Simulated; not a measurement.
# How long does MP2 take for Pd6Ag?

Pd6Ag has 7 atoms, and is taken here with a charge of −1 and with spin multiplicity 1. A run at the MP2/def2-TZVPD level (280 basis functions) finished in 29 s, on 4 threads of an Arm Neoverse V2, building on an earlier run.

Neighbour distances: Pd–Ag 2.63 to 3.09 Å, Pd–Pd 2.50 to 2.68 Å. Single points, computed with an electronic-structure code. Settings: def2-TZVPD (280 functions); no search from other starts; core potential; started from an earlier run. Each one ran with 4 threads of an Arm Neoverse V2.

| Method | Energy (hartree) | Correlation energy (hartree) | HOMO–LUMO gap (eV) | Wall time | Notes |
| --- | --- | --- | --- | --- | --- |
| BLYP-D4 | −914.54003 | – | 0.08 | 13 s |  |
| PBE-D4 | −914.86594 | – | 0.06 | 15 s | also forces |
| r²SCAN-D4 | −915.00165 | – | 0.11 | 29 s |  |
| HF | −908.30365 | – | 5.77 | 91 s |  |
| PBE0-D4 | −914.55531 | – | 1.23 | 2.1 min |  |
| PBE-QIDH | −913.62638 | – | – | 49 s | no frozen orbitals |
| MP2 | −911.92756 | −3.62391 | – | 29 s | no frozen orbitals |

No ratio to PBE-D4 is drawn for the higher levels, since the runs differ in settings.

The MP2 run was launched with `dft run in.yaml --threads 4 --pin off --events-out ev --progress --plain --max-ram 4787MiB`.

Each time is the wall time of a single run on a shared host, where other jobs can slow it. The program was a development build of December 2026, and later builds may differ in speed. Results belong to these settings; their convergence is not shown here.
